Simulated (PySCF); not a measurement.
The cost of calculations on C5H5FSe

C5H5FSe (SMILES C#CCC(=[Se])CF) has 12 atoms, and is taken here as neutral and with spin multiplicity 1. An NMR calculation at the PBE0/pcSseg-1 level (168 basis functions) needed 23 s in PySCF, on 1 thread of an Arm Neoverse V2. Every run below took under a minute.

Neighbour distances: C–Se 1.77 Å, C–F 1.44 Å, C–C 1.21 to 1.48 Å, C–H 1.00 to 1.15 Å. TDDFT calculation with polarisability and fields on a grid, run with PySCF 2.14.0 (with in-house routines). Settings: def2-SVPD (204 functions); density fitting. ωB97X-D (5 singlets and 2 triplets) took 35 s on 1 thread of an Arm Neoverse V2. Result: lowest singlet excitation 2.13 eV, HOMO–LUMO gap 7.29 eV.

The geometry is the same as above. NMR calculation with field gradients, a triplet excitation and fields on a grid, run with PySCF 2.14.0 (with in-house routines). Settings: pcSseg-1 (168 functions); density fitting. PBE0 took 23 s on 1 thread of an Arm Neoverse V2. Result: mean C shielding 63.5 ppm, mean H shielding 27.40 ppm, HOMO–LUMO gap 3.76 eV.

Times are wall-clock times, each measured once on a host shared with other jobs, which makes it rough. The results hold for the settings shown, and need not be converged.
